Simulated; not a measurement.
# What HF and r²SCAN cost for GaGeSiHF

GaGeSiHF has 5 atoms, and is taken here with a charge of +1 and with spin multiplicity 1. A run at the r²SCAN-D4/def2-SVP level (101 basis functions) needed 7.8 s, on 1 thread of an AMD EPYC (Zen 3). Every run below took under a minute.

Neighbour distances: Ge–Si 2.48 Å, Ga–F 2.04 Å, Ge–H 1.69 Å. No bond of normal length joins GaF and GeSiH, which come within 2.33 Å. Single points, computed with an electronic-structure code. Each run used 1 thread of an AMD EPYC (Zen 3).

| Method | Basis | Energy (hartree) | HOMO–LUMO gap (eV) | Wall time | Notes |
| --- | --- | --- | --- | --- | --- |
| r²SCAN-D4 | def2-SVP (101 functions) | −4390.73124 | 0.94 | 7.8 s | no search from other starts |
| HF | STO-3G (51 functions) | −4336.51162 | – | 12 s |  |

No ratio is drawn from the two times, since the runs differ in settings.

The r²SCAN-D4/def2-SVP run was launched with `dft run input.yaml --threads 1 --pin off --max-ram 2610MiB --events-out events.jsonl --progress --plain --runs-dir runs`.

Times are wall-clock times, each measured once on a shared host, where other jobs can slow it. The program was a development build of December 2026, and later builds may differ in speed. Unless noted, its times include a search for a lower state from other starts. Results belong to these settings; their convergence is not shown here.
